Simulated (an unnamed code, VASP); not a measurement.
# Si15AsO31: results and run times by method

The system is a supercell of composition Si15AsO31 with a charge of +1 per cell. A run at the HSE06 level (47 atoms, 1×1×1 k mesh) took 10 s in the unnamed code, on 8 threads of an AMD EPYC 9R45 (Zen 5), building on an earlier run.

Cell: 47 atoms, edges of 10.098 Å, angles of 119.6°, 119.6° and 90.7°, 15.59 Å³ per atom. Single points with forces, computed with the unnamed code. Settings: no spin polarisation. Each one ran with 8 threads of an AMD EPYC 9R45 (Zen 5).
- PBE (plane waves to 420 eV with PAW (an earlier set); 2×2×2 shifted mesh; started from an earlier run; also populations and analysis of states): 6.3 s; gap 4.04 eV, largest force 0.066 eV/Å
- r²SCAN (plane waves to 500 eV with PAW (an earlier set); 1×1×1 mesh): 2.6 s; gap 4.81 eV, largest force 0.736 eV/Å
- HSE06 (plane waves to 420 eV with PAW (an earlier set); 1×1×1 mesh; started from an earlier run; also populations and analysis of states): 10 s; gap 5.98 eV, largest force 0.981 eV/Å

No ratio to PBE is drawn for r²SCAN or HSE06, since the runs differ in settings.

The cell is the same as above. Single points with forces and stress, run with VASP 6.6.1. Settings: a 1×1×1 k mesh; no spin polarisation.
- PBE (plane waves to 520 eV with PAW (As, O, Si); also fields on a grid): largest force 0.320 eV/Å
- r²SCAN (plane waves to 580 eV with PAW (As, O, Si); also fields on a grid): largest force 0.488 eV/Å
- HSE06 (plane waves to 520 eV with PAW (As, O, Si); PRECFOCK = Fast): largest force 0.717 eV/Å

The HSE06 (unnamed code) run was launched with `dft run input.yaml --threads 8 --pin off --max-ram 18841MiB --backend cpu --events-out ev --progress --plain --runs-dir out`.

Times are wall-clock times, each measured once on a host shared with other jobs, which makes it rough. The times of the unnamed code are those of a development build of December 2026. Gaps lie between the cell's highest filled and lowest empty level on the k mesh. The 1×1×1 mesh is coarse, and a denser one would cost more. The results hold for the settings shown, and need not be converged.
